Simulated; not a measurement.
# How long does HSE06 take for C5H15N3Si?

C5H15N3Si has 24 atoms, and is taken here with a charge of −1 and with spin multiplicity 2. A run at the HSE06-D4/def2-TZVP level (375 basis functions) needed 29 s, on 4 threads of an Intel Xeon at 2.6 GHz, building on an earlier run.

Neighbour distances include: Si–N 1.75 Å, Si–C 1.88 Å, C–N 1.45 Å, C–C 1.35 Å. Single points, computed with an electronic-structure code. Settings: def2-TZVP (375 functions); unrestricted; no search from other starts. Each one ran with 4 threads of an Intel Xeon at 2.6 GHz.

| Method | Energy (hartree) | Wall time | Notes |
| --- | --- | --- | --- |
| PBE-D4 | −652.85756 | 13 s | started from an earlier run |
| HSE06-D4 | −652.89133 | 29 s | started from an earlier run |
| PBE0-D4 | −652.92000 | 36 s |  |

No ratio to PBE-D4 is drawn for HSE06-D4 or PBE0-D4, because of different settings or a start from an earlier run. The highest filled level lies above zero in at least one run, where the extra charge is then held only by the finite basis.

The HSE06-D4 run was launched with `dft run in.yaml --threads 4 --pin off --events-out ev --progress --plain --max-ram 6963MiB`.

Times are wall-clock times, each measured once on a host shared with other jobs, which makes it rough. The program was a development build of December 2026, and later builds may differ in speed. The results hold for the settings shown, and need not be converged.
